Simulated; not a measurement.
# How long does MP2 take for La2Cl6?

La2Cl6 has 8 atoms, and is taken here as neutral and with spin multiplicity 5, which need not be its ground state. A run at the MP2/def2-TZVP level (302 basis functions) finished in 22 s, on 4 threads of an Arm Neoverse V2, building on an earlier run. Every run below took under five minutes.

Neighbour distances: La–La 4.05 Å, La–Cl 2.62 to 3.04 Å. Single points, computed with an electronic-structure code. Settings: def2-TZVP (302 functions); unrestricted; no search from other starts; core potential; started from an earlier run. Each run used 4 threads of an Arm Neoverse V2.

| Method | Energy (hartree) | Correlation energy (hartree) | Wall time | Notes |
| --- | --- | --- | --- | --- |
| PBE-D4 | −2823.65715 | – | 14 s |  |
| r²SCAN-D4 | −2824.59351 | – | 36 s |  |
| HF | −2819.67891 | – | 17 s |  |
| PBE0-D4 | −2823.82255 | – | 41 s |  |
| r²SCAN0-D4 | −2824.50859 | – | 67 s |  |
| MP2 | −2821.19117 | −1.51226 | 22 s | 30 frozen orbitals |

No ratio to PBE-D4 is drawn for the higher levels, because of a start from an earlier run.

The MP2 run was launched with `dft run in.yaml --threads 4 --pin off --events-out ev --progress --plain --max-ram 6963MiB`.

Each time is the wall time of a single run on a host shared with other jobs, which makes it rough. The program was a development build of December 2026, and later builds may differ in speed. Results belong to these settings; their convergence is not shown here.
